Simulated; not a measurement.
The cost of calculations on SnSi2H3O

SnSi2H3O (SMILES [H+].[H+].[H+].o1[si-]2[si-]1[Sn-2]2) has 7 atoms, and is taken here with a charge of −1 and with spin multiplicity 1. A run at the r²SCAN-D4/def2-SVPD level (127 basis functions) needed 10 s, on 2 threads of an AMD EPYC (Zen 3). Every run below took under a minute.

Neighbour distances: Sn–Si 2.87 to 2.94 Å, Si–Si 2.37 Å, Si–O 1.66 to 1.69 Å. No bond of normal length joins SnSi2O, H, H and H, which come within 2.27 Å. Single points, computed with an electronic-structure code. Each one ran with 2 threads of an AMD EPYC (Zen 3).

Method     Basis                      Energy (hartree)  Wall time  Notes
r²SCAN-D4  def2-SVPD (127 functions)  −870.00575        10 s       no search from other starts; core potential
HF         STO-3G (53 functions)      −6609.58616       3.9 s

No cost ratio is given, since the runs differ in settings.

The r²SCAN-D4/def2-SVPD run was launched with:
    dft run input.yaml --threads 2 --pin off --max-ram 4350MiB --events-out events.jsonl --progress --plain --runs-dir runs

Times are wall-clock times, each measured once on a host shared with other jobs, which makes it rough. The program was a development build of December 2026, and later builds may differ in speed. Unless noted, its times include a search for a lower state from other starts. The results hold for the settings shown, and need not be converged.
